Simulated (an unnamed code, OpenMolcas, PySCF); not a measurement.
# PNH4 at 16 levels of theory: results, times and hardware

PNH4 has 6 atoms, and is taken here with a charge of +1 and with spin multiplicity 2.

Neighbour distances: P–N 1.54 Å, P–H 1.38 to 1.40 Å, N–H 1.01 Å. Single points, computed with the unnamed code. Settings: STO-3G (18 functions); unrestricted. Hardware for each run: 1 thread of an Intel Xeon Platinum 8259CL (Cascade Lake).

| Method | Energy (hartree) | Correlation energy (hartree) | Wall time | Notes |
| --- | --- | --- | --- | --- |
| BLYP | −393.47871 | – | 2.2 s |  |
| PBE | −393.30475 | – | 2.2 s |  |
| r²SCAN | −393.51002 | – | 5.1 s |  |
| HF | −392.67145 | – | 0.20 s |  |
| B3LYP | −393.55050 | – | 2.4 s |  |
| PBE0 | −393.36998 | – | 2.5 s |  |
| ωB97M-V | −393.56599 | – | 26 s |  |
| B2PLYP | −393.31132 | – | 3.9 s | 6 frozen orbitals |
| MP2 | −392.74403 | −0.07258 | 0.22 s | 6 frozen orbitals |
| RPA@PBE | −392.83595 | −0.18429 | 2.9 s | 6 frozen orbitals |
| CCSD(T) | −392.77623 | −0.10478 | 0.36 s | 6 frozen orbitals |
| CCSDT | −392.77665 | −0.10520 | 1.2 s | 6 frozen orbitals |
| CCSDT(Q) | −392.77668 | −0.10523 | 1.6 s | 6 frozen orbitals |
| CCSDTQ | −392.77668 | −0.10523 | 53 s | 6 frozen orbitals |
| full CI | −392.77668 | – | 7.2 s | 6 frozen orbitals |

No ratio to PBE is drawn for the higher levels, because of different settings or searches for a lower state. CCSDTQ lies 0.45 millihartree below CCSD(T).

The geometry is the same as above. Single points, run with OpenMolcas 26.06. Settings: STO-3G (18 functions). Hardware for each run: 1 thread of an Intel Xeon Platinum 8488C (Sapphire Rapids).

| Method | Energy (hartree) | Notes |
| --- | --- | --- |
| PBE | −393.30475 | unrestricted |
| r²SCAN | −393.51004 | unrestricted |
| HF | −392.67145 | unrestricted |
| B3LYP | −393.55049 | unrestricted |
| CCSD(T) | −392.77624 | 6 frozen orbitals; restricted open-shell |

Another geometry was used too. Neighbour distances: P–N 1.57 Å, P–H 1.41 to 1.44 Å, N–H 1.02 Å. Single points, run with PySCF 2.14.0 (with in-house routines). Settings: ma-def2-TZVP (100 functions); unrestricted. Each run used 1 thread of an AMD EPYC 7B13 (Zen 3).

| Method | Energy (hartree) | Correlation energy (hartree) | Notes |
| --- | --- | --- | --- |
| HF | −397.22429 | – | density fitting |
| CAM-B3LYP-D3(BJ) | −398.14626 | – | density fitting |
| MP2 | −397.53107 | −0.30674 | 6 frozen orbitals |
| CCSD(T) | −397.58183 | −0.35750 | 6 frozen orbitals |

No ratio to HF is drawn for CAM-B3LYP-D3(BJ), MP2 or CCSD(T), because of different settings or a very short run. MP2 gives 86 % of the correlation energy of CCSD(T).

The CCSD(T)/STO-3G (OpenMolcas) run was launched with `pymolcas job.inp > job.log`.

Times are wall-clock times, each measured once on a shared host, where other jobs can slow it. The times of the unnamed code are those of a development build of December 2026. Unless noted, its times include a search for a lower state from other starts. Results belong to these settings; their convergence is not shown here.
